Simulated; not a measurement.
# Timings for CHNOSn: PBE, CCSD(T) and more

CHNOSn has 5 atoms, and is taken here as neutral and with spin multiplicity 1. A run at the CCSD(T)/def2-SVP level (73 basis functions) needed 6.0 s, on 1 thread of an Arm Neoverse V1.

Neighbour distances: Sn–N 2.07 Å, C–O 1.17 Å, C–N 1.21 Å, Sn–H 1.78 Å. Single points, computed with an electronic-structure code. Settings: def2-SVP (73 functions); core potential. Each one ran with 1 thread of an Arm Neoverse V1.

| Method | Energy (hartree) | Correlation energy (hartree) | Wall time | Notes |
| --- | --- | --- | --- | --- |
| PBE | −382.68259 | – | 1.3 s |  |
| SVWN5 | −381.21992 | – | 0.83 s |  |
| r²SCAN | −382.85342 | – | 3.6 s |  |
| HF | −380.99280 | – | 0.79 s |  |
| B3LYP | −382.93666 | – | 2.0 s |  |
| PBE0-D4 | −382.68339 | – | 2.1 s |  |
| ωB97M-V | −382.76289 | – | 9.3 s |  |
| B2PLYP | −382.43614 | – | 3.3 s | 7 frozen orbitals |
| MP2 | −381.54019 | −0.54739 | 1.1 s | 7 frozen orbitals |
| RPA@PBE | −381.78830 | −0.84751 | 3.3 s | 7 frozen orbitals |
| CCSD(T) | −381.57790 | −0.58510 | 6.0 s | 7 frozen orbitals |

With matching settings and hardware, B2PLYP took about 2.6 times as long as PBE, MP2 about 0.81 times and RPA@PBE about 2.6 times. A ratio under one can come from fewer iterations or a quieter host. No ratio to PBE is drawn for CCSD(T), since the runs differ in settings. MP2 gives 94 % of the correlation energy of CCSD(T).

The CCSD(T) run was launched with `dft run in.yaml --threads 1 --pin off --max-ram 3480MiB --events-out events.jsonl --progress --plain --runs-dir runs`.

Each time is the wall time of a single run on a shared host, where other jobs can slow it. The times of the program are those of a development build of December 2026. Unless noted, its times include a search for a lower state from other starts. The results hold for the settings shown, and need not be converged.
